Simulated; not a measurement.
# C3H2FNSe: results and run times by method

C3H2FNSe (SMILES Fc1cc[se]n1) has 8 atoms, and is taken here as neutral and with spin multiplicity 1. A run at the CCSD(T)/def2-SVP level (112 basis functions) finished in 23 s, on 2 threads of an Intel Xeon at 2.7 GHz. Every run below took under a minute.

Neighbour distances include: N–Se 1.80 Å, C–Se 1.85 Å, C–F 1.32 Å, C–N 1.29 Å. Single points, run with an electronic-structure code. Hardware for each run: 2 threads of an Intel Xeon at 2.7 GHz.

| Method | Basis | Energy (hartree) | Correlation energy (hartree) | HOMO–LUMO gap (eV) | Dipole (D) | Wall time | Notes |
| --- | --- | --- | --- | --- | --- | --- | --- |
| PBE0 | def2-SVPD (160 functions) | −2670.59112 | – | 5.96 | 3.32 | 9.3 s | also forces |
| MP2 | def2-TZVPP (231 functions) | −2669.75448 | −1.18381 | – | – | 13 s | 14 frozen orbitals |
| CCSD(T) | def2-SVP (112 functions) | −2668.96241 | −1.01553 | – | – | 23 s | 14 frozen orbitals |

No ratio to PBE0/def2-SVPD is drawn for MP2/def2-TZVPP or CCSD(T)/def2-SVP, since the runs differ in settings.

Another geometry was used too. Neighbour distances include: N–Se 1.77 Å, C–Se 1.85 Å, C–F 1.33 Å, C–N 1.30 Å. Single point, computed with an electronic-structure code. Settings: def2-SVP (112 functions); no search from other starts. r²SCAN-D4 took 2.9 s on 2 threads of an Intel Xeon at 2.7 GHz. Result: energy −2671.00333 hartree.

The CCSD(T)/def2-SVP run was launched with `dft run input.yaml --threads 2 --pin off --max-ram 4350MiB --events-out events.jsonl --progress --plain --runs-dir runs`.

Each time is the wall time of a single run on a host shared with other jobs, which makes it rough. The times of the program are those of a development build of December 2026. Unless noted, its times include a search for a lower state from other starts. Results belong to these settings; their convergence is not shown here.
